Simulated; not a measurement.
# BaO2 at 9 levels of theory: results, times and hardware

BaO2 has 3 atoms, and is taken here with a charge of −1 and with spin multiplicity 4, which need not be its ground state. A run at the CCSD(T)/def2-TZVPPD level (120 basis functions) needed 11 s, on 4 threads of an Arm Neoverse V2, building on an earlier run. Every run below took under a minute.

Neighbour distances: Ba–O 2.25 Å. Single points, run with an electronic-structure code. Settings: unrestricted; core potential; started from an earlier run. Hardware for each run: 4 threads of an Arm Neoverse V2.

| Method | Basis | Energy (hartree) | Correlation energy (hartree) | Wall time | Notes |
| --- | --- | --- | --- | --- | --- |
| BLYP-D4 | def2-TZVPD (120 functions) | −175.92210 | – | 3.0 s | no search from other starts |
| PBE-D4 | def2-TZVPD (120 functions) | −175.81777 | – | 2.8 s | no search from other starts |
| r²SCAN-D4 | def2-TZVPD (120 functions) | −175.88670 | – | 7.5 s | no search from other starts |
| CAM-B3LYP-D4 | def2-TZVPD (120 functions) | −175.87012 | – | 3.9 s | no search from other starts |
| PBE0-D4 | def2-TZVPD (120 functions) | −175.78466 | – | 9.5 s |  |
| B2PLYP | def2-TZVPD (120 functions) | −175.76171 | – | 4.8 s | 2 frozen orbitals; no search from other starts |
| MP2 | def2-TZVPD (120 functions) | −175.46037 | −0.57087 | 0.90 s | 2 frozen orbitals; no search from other starts |
| RPA@PBE | def2-TZVPD (120 functions) | −175.79787 | −1.05430 | 2.5 s | 2 frozen orbitals; no search from other starts |
| CCSD(T) | def2-TZVPPD (120 functions) | −175.51411 | −0.62462 | 11 s | 2 frozen orbitals; no search from other starts |

No ratio to PBE-D4/def2-TZVPD is drawn for the higher levels, because of different settings or a start from an earlier run. The highest filled level lies above zero in at least one run, where the extra charge is then held only by the finite basis.

The CCSD(T)/def2-TZVPPD run was launched with `dft run in.yaml --threads 4 --pin off --events-out ev --progress --plain --max-ram 3916MiB`.

Each time is the wall time of a single run on a host shared with other jobs, which makes it rough. The times of the program are those of a development build of December 2026. Unless noted, its times include a search for a lower state from other starts. Results belong to these settings; their convergence is not shown here.
